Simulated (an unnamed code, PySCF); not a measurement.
# C2H3BF2O2: results and run times by method

C2H3BF2O2 has 10 atoms, and is taken here as neutral and with spin multiplicity 1.

Neighbour distances include: C–O 1.23 to 1.47 Å, B–F 1.36 Å, B–O 1.68 Å, B–C 1.63 Å. NMR calculations, run with PySCF 2.14.0 (with in-house routines). Settings: pcSseg-2 (294 functions); density fitting. Hardware for each run: 1 thread of an Arm Neoverse V2.

| Method | Mean C shielding (ppm) | Mean H shielding (ppm) | HOMO–LUMO gap (eV) | Wall time |
| --- | --- | --- | --- | --- |
| B97-D | 58.3 | 26.40 | 4.92 | 47 s |
| BLYP | 51.0 | 26.35 | 4.83 | 46 s |
| BHandHLYP | 57.6 | 26.43 | 10.28 | 36 s |
| LC-ωPBE | 58.6 | 26.32 | 12.78 | 61 s |
| mPW1PW91 | 58.2 | 26.31 | 7.52 | 37 s |

With matching settings and hardware, mPW1PW91 took about 0.80 times as long as B97-D. A ratio under one can come from fewer iterations or a quieter host.

Another geometry was used too. Neighbour distances include: C–O 1.23 to 1.47 Å, B–F 1.36 Å, B–O 1.67 Å, B–C 1.63 Å. Single points, computed with the unnamed code. Each run used 2 threads of an Intel Xeon at 2.7 GHz.

| Method | Basis | Energy (hartree) | Correlation energy (hartree) | Notes |
| --- | --- | --- | --- | --- |
| MP2 | def2-TZVPP (259 functions) | −452.48416 | −1.37370 | 7 frozen orbitals |
| CCSD(T) | def2-SVP (113 functions) | −451.69338 | −1.13046 | 7 frozen orbitals |

Another geometry was used too. Neighbour distances include: C–O 1.23 to 1.45 Å, B–F 1.35 Å, B–O 1.69 Å, B–C 1.65 Å. Single point, run with the unnamed code. Settings: def2-SVP (113 functions); no search from other starts. r²SCAN-D4 result: energy −452.58236 hartree.

The MP2/def2-TZVPP run was launched with `dft run input.yaml --threads 2 --pin off --max-ram 4350MiB --events-out events.jsonl --progress --plain --runs-dir runs`.

Each time is the wall time of a single run on a host shared with other jobs, which makes it rough. The unnamed code was a development build of December 2026. Results belong to these settings; their convergence is not shown here.
